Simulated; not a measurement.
The cost of calculations on W2Te4

W2Te4 has 6 atoms, and is taken here as neutral and with spin multiplicity 1. A run at the MP2/def2-TZVP level (280 basis functions) took 68 s, on 4 threads of an Arm Neoverse V1, building on an earlier run. Every run below took under five minutes.

Neighbour distances: W–W 2.23 Å, W–Te 2.57 to 2.87 Å, Te–Te 2.75 Å. Single points, computed with an electronic-structure code. Settings: def2-TZVP (280 functions); no search from other starts; core potential; started from an earlier run. Each one ran with 4 threads of an Arm Neoverse V1.

Method      Energy (hartree)  Correlation energy (hartree)  HOMO–LUMO gap (eV)  Dipole (D)  Wall time  Notes
PBE-D4      −1206.57802       –                             0.30                3.33        9.5 s      also forces
r²SCAN-D4   −1206.97092       –                             0.51                –           15 s
B3LYP-D4    −1206.87488       –                             1.40                –           16 s
PBE0-D4     −1206.50471       –                             1.77                –           21 s
r²SCAN0-D4  −1206.71635       –                             1.92                –           25 s
MP2         −1203.69376       −2.85478                      –                   –           68 s       16 frozen orbitals

No ratio to PBE-D4 is drawn for the higher levels, since the runs differ in settings.

The MP2 run was launched with:
    dft run in.yaml --threads 4 --pin off --events-out ev --progress --plain --max-ram 4787MiB

Each time is the wall time of a single run on a host shared with other jobs, which makes it rough. The program was a development build of December 2026, and later builds may differ in speed. The results hold for the settings shown, and need not be converged.
